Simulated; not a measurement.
# Timings for C4H11Al: r²SCAN and r²SCANh

C4H11Al (SMILES CC[CH2][AlH][CH3]) has 16 atoms, and is taken here as neutral and with spin multiplicity 3, which need not be its ground state. A run at the r²SCANh-D4/6-31G level (71 basis functions) finished in 2.5 s, on 4 threads of an AMD EPYC 9R45 (Zen 5).

Neighbour distances: Al–C 1.96 Å, C–C 1.52 to 1.53 Å, Al–H 1.60 Å, C–H 1.09 to 1.10 Å. Single point with forces, computed with an electronic-structure code. Settings: 6-31G (71 functions); unrestricted. r²SCANh-D4 took 2.5 s on 4 threads of an AMD EPYC 9R45 (Zen 5). Result: energy −401.09684 hartree, dipole 4.29 D.

Another geometry was used too. Neighbour distances: Al–C 1.99 to 2.01 Å, C–C 1.52 to 1.54 Å, Al–H 1.55 Å, C–H 1.09 to 1.10 Å. Single point, run with an electronic-structure code. Settings: def2-SVP (129 functions); unrestricted; no search from other starts. r²SCAN-D4 took 5.7 s on 2 threads of an Arm Neoverse V2. Result: energy −400.97670 hartree.

The r²SCANh-D4/6-31G run was launched with `dft run in.yaml --threads 4 --pin off --events-out ev --progress --plain --max-ram 10444MiB`.

Each time is the wall time of a single run on a shared host, where other jobs can slow it. The times of the program are those of a development build of December 2026. Unless noted, its times include a search for a lower state from other starts. The results hold for the settings shown, and need not be converged.
